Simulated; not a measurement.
# C3H3NO2: results and run times by method

C3H3NO2 (SMILES Oc1ccno1) has 9 atoms, and is taken here as neutral and with spin multiplicity 1. A run at the CCSD(T)/def2-SVP level (99 basis functions) needed 7.5 s, on 2 threads of an Arm Neoverse V2. Every run below took under ten seconds.

Neighbour distances include: N–O 1.41 Å, C–O 1.33 to 1.34 Å, C–N 1.31 Å, C–C 1.37 to 1.42 Å. Single points, run with an electronic-structure code. Each run used 2 threads of an Arm Neoverse V2.

| Method | Basis | Energy (hartree) | Correlation energy (hartree) | Wall time | Notes |
| --- | --- | --- | --- | --- | --- |
| MP2 | def2-TZVPP (228 functions) | −320.71763 | −1.13421 | 3.9 s | 6 frozen orbitals |
| CCSD(T) | def2-SVP (99 functions) | −320.17516 | −0.97224 | 7.5 s | 6 frozen orbitals |

No cost ratio is given, since the runs differ in settings.

Another geometry was used too. Neighbour distances include: N–O 1.37 Å, C–O 1.33 to 1.34 Å, C–N 1.30 Å, C–C 1.37 to 1.41 Å. Single point, run with an electronic-structure code. Settings: def2-SVP (99 functions); no search from other starts. r²SCAN-D4 took 1.3 s on 2 threads of an Arm Neoverse V2. Result: energy −320.85352 hartree.

The CCSD(T)/def2-SVP run was launched with `dft run input.yaml --threads 2 --pin off --max-ram 4350MiB --events-out events.jsonl --progress --plain --runs-dir runs`.

Times are wall-clock times, each measured once on a host shared with other jobs, which makes it rough. The program was a development build of December 2026, and later builds may differ in speed. Unless noted, its times include a search for a lower state from other starts. Results belong to these settings; their convergence is not shown here.
